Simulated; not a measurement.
# What PBE and CCSD(T) cost for SbH3O2

SbH3O2 has 6 atoms, and is taken here with a charge of +1 and with spin multiplicity 2. A run at the CCSD(T)/def2-TZVPP level (154 basis functions) needed 3.3 min, on 2 threads of an Arm Neoverse V2. Every run below took under five minutes.

Neighbour distances: Sb–O 1.96 Å, Sb–H 1.71 Å, O–H 0.96 Å. Single points, computed with an electronic-structure code. Settings: unrestricted; core potential. Hardware for each run: 2 threads of an Arm Neoverse V2.

| Method | Basis | Energy (hartree) | Correlation energy (hartree) | Wall time | Notes |
| --- | --- | --- | --- | --- | --- |
| PBE-D4 | def2-TZVPP (154 functions) | −392.09692 | – | 3.9 s |  |
| r²SCAN-D4 | def2-TZVPP (154 functions) | −392.27212 | – | 9.0 s |  |
| B3LYP-D4 | def2-TZVPP (154 functions) | −392.33434 | – | 4.6 s |  |
| PBE0-D4 | def2-TZVPP (154 functions) | −392.09135 | – | 4.4 s |  |
| ωB97M-V | def2-TZVPP (154 functions) | −392.15468 | – | 14 s |  |
| B2PLYP | def2-TZVPP (154 functions) | −391.93988 | – | 11 s | 6 frozen orbitals |
| MP2 | def2-QZVPP (286 functions) | −391.58557 | −1.09059 | 50 s | 6 frozen orbitals |
| CCSD(T) | def2-TZVPP (154 functions) | −391.32930 | −0.84580 | 3.3 min | 6 frozen orbitals |

No ratio to PBE-D4/def2-TZVPP is drawn for the higher levels, because of different settings or searches for a lower state.

The CCSD(T)/def2-TZVPP run was launched with `dft run in.yaml --threads 2 --pin off --events-out ev --progress --plain --max-ram 4352MiB`.

Times are wall-clock times, each measured once on a shared host, where other jobs can slow it. The times of the program are those of a development build of December 2026. Unless noted, its times include a search for a lower state from other starts. The results hold for the settings shown, and need not be converged.
